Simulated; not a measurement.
# How long does CCSD(T) take for ScN2H5O?

ScN2H5O (SMILES [NH2][Sc]([NH2])[OH]) has 9 atoms, and is taken here as neutral and with spin multiplicity 3, which need not be its ground state. A run at the CCSD(T)/def2-SVP level (98 basis functions) took 41 s, on 2 threads of an Arm Neoverse V2. Every run below took under a minute.

Neighbour distances: Sc–O 1.85 Å, Sc–N 2.11 Å, O–H 0.96 Å, N–H 1.02 Å. Single points, run with an electronic-structure code. Settings: unrestricted. Each run used 2 threads of an Arm Neoverse V2.
- MP2 (def2-TZVPP, 227 functions; 8 frozen orbitals): 33 s; energy −947.51776 hartree, correlation energy −0.95470 hartree
- CCSD(T) (def2-SVP, 98 functions; 8 frozen orbitals): 41 s; energy −947.02761 hartree, correlation energy −0.80254 hartree

No ratio is drawn from the two times, since the runs differ in settings.

Another geometry was used too. Neighbour distances: Sc–O 1.86 Å, Sc–N 1.98 Å, O–H 0.96 Å, N–H 1.02 Å. Single point, computed with an electronic-structure code. Settings: def2-TZVPD (207 functions); unrestricted. PBE0 took 12 s on 2 threads of an Arm Neoverse V2. Result: energy −948.11993 hartree.

Another geometry was used too. Neighbour distances: Sc–O 1.89 Å, Sc–N 2.08 to 2.09 Å, O–H 0.96 Å, N–H 1.02 Å. Single point, computed with an electronic-structure code. Settings: def2-SVP (98 functions); unrestricted; no search from other starts. r²SCAN-D4 took 4.2 s on 2 threads of an Arm Neoverse V2. Result: energy −948.08475 hartree.

The CCSD(T)/def2-SVP run was launched with `dft run input.yaml --threads 2 --pin off --max-ram 5220MiB --events-out events.jsonl --progress --plain --runs-dir runs`.

Times are wall-clock times, each measured once on a host shared with other jobs, which makes it rough. The times of the program are those of a development build of December 2026. Unless noted, its times include a search for a lower state from other starts. Results belong to these settings; their convergence is not shown here.
